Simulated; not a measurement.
# What PBE and PBE0 cost for C10H19GeN

C10H19GeN has 31 atoms, and is taken here as neutral and with spin multiplicity 3, which need not be its ground state. A run at the PBE0-D4/def2-SVP level (281 basis functions) finished in 25 s, on 4 threads of an Intel Xeon at 2.6 GHz.

Neighbour distances include: Ge–N 1.84 Å, Ge–C 1.94 to 1.95 Å, C–N 1.45 Å, C–C 1.34 to 1.53 Å. Single points, computed with an electronic-structure code. Settings: def2-SVP (281 functions); unrestricted; no search from other starts. Hardware for each run: 4 threads of an Intel Xeon at 2.6 GHz.
- PBE-D4 (started from an earlier run): 27 s; energy −2522.54913 hartree
- r²SCAN-D4 (started from an earlier run): 19 s; energy −2523.17404 hartree
- PBE0-D4: 25 s; energy −2522.67013 hartree

No ratio to PBE-D4 is drawn for r²SCAN-D4 or PBE0-D4, because of different settings or a start from an earlier run.

The PBE0-D4 run was launched with `dft run in.yaml --threads 4 --pin off --events-out ev --progress --plain --max-ram 6963MiB`.

Times are wall-clock times, each measured once on a shared host, where other jobs can slow it. The program was a development build of December 2026, and later builds may differ in speed. Results belong to these settings; their convergence is not shown here.
